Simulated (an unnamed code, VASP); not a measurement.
The cost of calculations on Al47N47

The system is a supercell of composition Al47N47. A run at the HSE06 level (94 atoms, 1×1×1 shifted k mesh) needed 13 s in the unnamed code, on one NVIDIA GB200 GPU and 8 threads of an Arm Neoverse V2.

Cell: 94 atoms, edges of 9.341, 10.787 and 9.967 Å, angles of 90°, 10.68 Å³ per atom. Single points with forces, populations and analysis of states, computed with the unnamed code. Settings: a 1×1×1 shifted k mesh; no spin polarisation; symmetry off. Hardware for each run: one NVIDIA GB200 GPU and 8 threads of an Arm Neoverse V2.

Method  Basis        Gap (eV)  Largest force (eV/Å)  Wall time
r²SCAN  PAW, 500 eV  1.61      0.159                 4.6 s
HSE06   PAW, 420 eV  2.36      0.267                 13 s

No ratio is drawn from the two times, since the runs differ in settings.

Cell: 94 atoms, edges of 9.341, 10.787 and 9.967 Å, angles of 90°, 10.68 Å³ per atom. Its atoms' positions may differ from those above. Single points with forces and stress, computed with VASP 6.6.1. Settings: a 1×1×1 shifted k mesh; no spin polarisation; symmetry off.

Method  Basis                Gap (eV)  Pressure (GPa)  Largest force (eV/Å)
PBEsol  PAW (Al, N), 520 eV  1.17      2.3             0.049
r²SCAN  PAW (Al, N), 580 eV  1.45      0.9             0.237

The HSE06 run was launched with:
    dft run in.yaml --threads 8 --pin off --max-ram 118750MiB --runs-dir r --events-out ev --progress --plain --backend cuda --devices 0, --max-vram 170GiB

Each time is the wall time of a single run on a host shared with other jobs, which makes it rough. Other jobs may have used the GPU too. The unnamed code was a development build of December 2026, and later builds may differ in speed. Gaps lie between the cell's highest filled and lowest empty level on the k mesh. Results belong to these settings; their convergence is not shown here.
